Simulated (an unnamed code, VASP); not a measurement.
# How long does r²SCAN take for LiCdPO4?

The system is a periodic cell of composition LiCdPO4. A run at the r²SCAN level (28 atoms, 2×4×4 k mesh) took 17 min in VASP, with 4 MPI ranks on an Intel Xeon Platinum 8488C (Sapphire Rapids).

Starting cell: 28 atoms, space group Pna2_1, edges of 10.713, 4.801 and 6.284 Å, angles of 90°, 11.54 Å³ per atom. Relaxation of the atoms, computed with the unnamed code. Further output: populations and field gradients. Settings: plane waves to 420 eV with PAW; a 2×4×4 k mesh; no spin polarisation; PBE. Result: gap 3.44 eV.

Cell: 28 atoms, space group Pna2_1, edges of 10.713, 4.801 and 6.284 Å, angles of 90°, 11.54 Å³ per atom. Single point with forces, stress and field gradients, computed with VASP 6.6.1. Settings: plane waves to 720 eV with PAW (Cd, Li_sv, O, P); a 2×4×4 k mesh; no spin polarisation. r²SCAN took 17 min with 4 MPI ranks on an Intel Xeon Platinum 8488C (Sapphire Rapids). Result: gap 4.03 eV, pressure −2.1 GPa, largest force 0.709 eV/Å.

The forces show that the atoms are well away from equilibrium. The time of r²SCAN includes a first step with PBE, which took 5.3 min.

Each step of the r²SCAN run was launched with `mpirun -np 4 vasp_std > vasp.out`.

Each time is the wall time of a single run on a shared host, where other jobs can slow it. Gaps are read on the k mesh, which can miss the band edges. Results belong to these settings; their convergence is not shown here.
